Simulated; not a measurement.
C2BMg at 2 levels of theory: results, times and hardware

C2BMg has 4 atoms, and is taken here with a charge of +1 and with spin multiplicity 1. A run at the r²SCAN-D4/def2-SVP level (60 basis functions) needed 1.6 s, on 1 thread of an Arm Neoverse V1.

Neighbour distances: Mg–C 2.06 Å, C–C 1.42 Å, B–C 1.42 to 1.49 Å. Single points, computed with an electronic-structure code. Each run used 1 thread of an Arm Neoverse V1.

Method     Basis                    Energy (hartree)  Wall time  Notes
r²SCAN-D4  def2-SVP (60 functions)  −300.37896        1.6 s      no search from other starts
HF         STO-3G (24 functions)    −295.84193        0.12 s

No cost ratio is given, since the runs differ in settings.

The r²SCAN-D4/def2-SVP run was launched with:
    dft run input.yaml --threads 1 --pin off --max-ram 2610MiB --events-out events.jsonl --progress --plain --runs-dir runs

Times are wall-clock times, each measured once on a shared host, where other jobs can slow it. The program was a development build of December 2026, and later builds may differ in speed. Unless noted, its times include a search for a lower state from other starts. The results hold for the settings shown, and need not be converged.
